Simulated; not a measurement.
# C4H5BrSeSi at 3 levels of theory: results, times and hardware

C4H5BrSeSi (SMILES [SiH3]c1c[se]cc1Br) has 12 atoms, and is taken here as neutral and with spin multiplicity 1. A run at the CCSD(T)/def2-SVP level (163 basis functions) finished in 3.1 min, on 2 threads of an Intel Xeon at 2.5 GHz (Skylake/Cascade Lake). Every run below took under five minutes.

Neighbour distances include: C–Br 1.88 Å, C–Se 1.85 Å, Si–C 1.88 Å, C–C 1.36 to 1.44 Å. Single points, run with an electronic-structure code. Hardware for each run: 2 threads of an Intel Xeon at 2.5 GHz (Skylake/Cascade Lake).
- MP2 (def2-TZVPP, 332 functions; 27 frozen orbitals): 62 s; energy −5416.92051 hartree, correlation energy −1.31348 hartree
- CCSD(T) (def2-SVP, 163 functions; 27 frozen orbitals): 3.1 min; energy −5415.88957 hartree, correlation energy −1.16991 hartree

No ratio is drawn from the two times, since the runs differ in settings.

Another geometry was used too. Neighbour distances include: C–Br 1.90 Å, C–Se 1.85 to 1.86 Å, Si–C 1.88 Å, C–C 1.36 to 1.42 Å. Single point, computed with an electronic-structure code. Settings: def2-SVP (163 functions); no search from other starts. r²SCAN-D4 took 9.0 s on 2 threads of an Intel Xeon at 2.5 GHz (Skylake/Cascade Lake). Result: energy −5419.67624 hartree, HOMO–LUMO gap 4.31 eV.

The CCSD(T)/def2-SVP run was launched with `dft run input.yaml --threads 2 --pin off --max-ram 5220MiB --events-out events.jsonl --progress --plain --runs-dir runs`.

Each time is the wall time of a single run on a host shared with other jobs, which makes it rough. The program was a development build of December 2026, and later builds may differ in speed. Unless noted, its times include a search for a lower state from other starts. The results hold for the settings shown, and need not be converged.
